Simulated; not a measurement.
Timings for Ru2PdB4: PBE and r²SCAN

The system is a crystal of composition Ru2PdB4. A run at the r²SCAN level (7 atoms, 14×14×14 k mesh) needed 2.7 min, on 1 thread of an Intel Xeon Platinum 8375C (Ice Lake). Every run below took under five minutes.

Starting cell: 7 atoms, space group Imm2, edges of 7.286 Å, angles of 155.1°, 154.8° and 35.7°, 9.89 Å³ per atom. Relaxation of cell and atoms, computed with an electronic-structure code. Settings: plane waves to 420 eV with PAW; a 7×7×7 k mesh; no spin polarisation. PBE took 97 s on 1 thread of an Intel Xeon Platinum 8375C (Ice Lake). Result: relaxed volume 9.46 Å³/atom, no gap.

Another cell: 7 atoms, space group Imm2, edges of 6.831 Å, angles of 153.9°, 151.8° and 38.8°, 9.46 Å³ per atom. Single point with forces and stress, computed with an electronic-structure code. Settings: plane waves to 500 eV with PAW; a 14×14×14 k mesh; no spin polarisation. r²SCAN took 2.7 min on 1 thread of an Intel Xeon Platinum 8375C (Ice Lake). Result: no gap, pressure −3.8 GPa, largest force 0.108 eV/Å.

The r²SCAN run was launched with:
    dft run input.yaml --threads 1 --pin off --max-ram 2560MiB --backend cpu --events-out ev --progress --plain --runs-dir out

Each time is the wall time of a single run on a host shared with other jobs, which makes it rough. The program was a development build of December 2026, and later builds may differ in speed. Results belong to these settings; their convergence is not shown here.
